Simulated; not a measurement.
# C5H5B2N at 2 levels of theory: results, times and hardware

C5H5B2N (SMILES BB1C=CC(C#N)=C1) has 13 atoms, and is taken here as neutral and with spin multiplicity 1. A run at the r²SCAN-D4/def2-SVP level (137 basis functions) needed 7.2 s, on 2 threads of an AMD EPYC (Zen 3). Every run below took under ten seconds.

Neighbour distances include: C–N 1.15 Å, C–C 1.33 to 1.49 Å, B–C 1.59 Å, B–B 1.61 Å. Single points, run with an electronic-structure code. Each run used 2 threads of an AMD EPYC (Zen 3).

| Method | Basis | Energy (hartree) | HOMO–LUMO gap (eV) | Wall time | Notes |
| --- | --- | --- | --- | --- | --- |
| r²SCAN-D4 | def2-SVP (137 functions) | −297.46973 | 2.03 | 7.2 s | no search from other starts |
| HF | STO-3G (45 functions) | −292.30618 | – | 1.1 s |  |

No ratio is drawn from the two times, since the runs differ in settings.

The r²SCAN-D4/def2-SVP run was launched with `dft run input.yaml --threads 2 --pin off --max-ram 5220MiB --events-out events.jsonl --progress --plain --runs-dir runs`.

Each time is the wall time of a single run on a host shared with other jobs, which makes it rough. The times of the program are those of a development build of December 2026. Unless noted, its times include a search for a lower state from other starts. Results belong to these settings; their convergence is not shown here.
